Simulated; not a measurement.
# Timings for AlSiO2F: HF and r²SCAN

AlSiO2F has 5 atoms, and is taken here as neutral and with spin multiplicity 1. A run at the r²SCAN-D4/def2-SVP level (78 basis functions) took 2.1 s, on 1 thread of an Arm Neoverse V2.

Neighbour distances: Al–Si 2.48 Å, Al–F 1.66 Å, Si–O 1.50 Å, Al–O 1.57 Å. Single points, run with an electronic-structure code. Each run used 1 thread of an Arm Neoverse V2.
- r²SCAN-D4 (def2-SVP, 78 functions; no search from other starts): 2.1 s; energy −781.72054 hartree, HOMO–LUMO gap 2.06 eV
- HF (STO-3G, 33 functions): 0.20 s; energy −770.23346 hartree

No ratio is drawn from the two times, since the runs differ in settings.

The r²SCAN-D4/def2-SVP run was launched with `dft run input.yaml --threads 1 --pin off --max-ram 2610MiB --events-out events.jsonl --progress --plain --runs-dir runs`.

Each time is the wall time of a single run on a host shared with other jobs, which makes it rough. The times of the program are those of a development build of December 2026. Unless noted, its times include a search for a lower state from other starts. Results belong to these settings; their convergence is not shown here.
